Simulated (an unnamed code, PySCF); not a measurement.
# Timings for C3H5FO2: r²SCAN, CCSD(T) and more

C3H5FO2 (SMILES CC(F)OC=O) has 11 atoms, and is taken here as neutral and with spin multiplicity 1. A run at the CCSD(T)/def2-SVP level (109 basis functions) finished in 14 s in the unnamed code, on 2 threads of an Intel Xeon.

Neighbour distances: C–F 1.37 Å, C–O 1.20 to 1.42 Å, C–C 1.51 Å, C–H 1.10 to 1.11 Å. Single points, run with the unnamed code. Hardware for each run: 2 threads of an Intel Xeon.

| Method | Basis | Energy (hartree) | Correlation energy (hartree) | Wall time | Notes |
| --- | --- | --- | --- | --- | --- |
| MP2 | def2-TZVPP (256 functions) | −367.05133 | −1.20676 | 7.8 s | 6 frozen orbitals |
| CCSD(T) | def2-SVP (109 functions) | −366.42308 | −1.01749 | 14 s | 6 frozen orbitals |

No ratio is drawn from the two times, since the runs differ in settings.

Another geometry was used too. Neighbour distances: C–F 1.37 Å, C–O 1.19 to 1.41 Å, C–C 1.51 Å, C–H 1.09 to 1.10 Å. TDDFT calculation with polarisability, run with PySCF 2.14.0 (with in-house routines). Settings: def2-SVPD (169 functions); density fitting; PBE0 (6 singlets and 2 triplets). Result: lowest singlet excitation 5.90 eV, HOMO–LUMO gap 8.32 eV.

Neighbour distances: C–F 1.37 Å, C–O 1.19 to 1.41 Å, C–C 1.51 Å, C–H 1.09 to 1.10 Å. Single point, computed with the unnamed code. Settings: def2-SVP (109 functions); no search from other starts. r²SCAN-D4 took 1.8 s on 2 threads of an Intel Xeon. Result: energy −367.16138 hartree.

The CCSD(T)/def2-SVP run was launched with `dft run input.yaml --threads 2 --pin off --max-ram 4350MiB --events-out events.jsonl --progress --plain --runs-dir runs`.

Times are wall-clock times, each measured once on a shared host, where other jobs can slow it. The unnamed code was a development build of December 2026, and later builds may differ in speed. Unless noted, its times include a search for a lower state from other starts. The results hold for the settings shown, and need not be converged.
